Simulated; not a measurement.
# What MP2 and CCSD(T) cost for ZrH3O3I

ZrH3O3I has 8 atoms, and is taken here as neutral and with spin multiplicity 1. A run at the CCSD(T)/def2-SVP level (114 basis functions) took 40 s, on 2 threads of an Arm Neoverse V1. Every run below took under a minute.

Neighbour distances: Zr–I 2.81 Å, Zr–O 1.75 to 2.27 Å, O–H 0.96 to 0.97 Å. Single points, computed with an electronic-structure code. Settings: core potential. Hardware for each run: 2 threads of an Arm Neoverse V1.

| Method | Basis | Energy (hartree) | Correlation energy (hartree) | Wall time | Notes |
| --- | --- | --- | --- | --- | --- |
| MP2 | def2-TZVPP (241 functions) | −571.45643 | −1.59956 | 9.3 s | 7 frozen orbitals |
| CCSD(T) | def2-SVP (114 functions) | −570.53905 | −0.99185 | 40 s | 7 frozen orbitals |

No ratio is drawn from the two times, since the runs differ in settings.

The CCSD(T)/def2-SVP run was launched with `dft run input.yaml --threads 2 --pin off --max-ram 5220MiB --events-out events.jsonl --progress --plain --runs-dir runs`.

Each time is the wall time of a single run on a shared host, where other jobs can slow it. The program was a development build of December 2026, and later builds may differ in speed. Unless noted, its times include a search for a lower state from other starts. The results hold for the settings shown, and need not be converged.
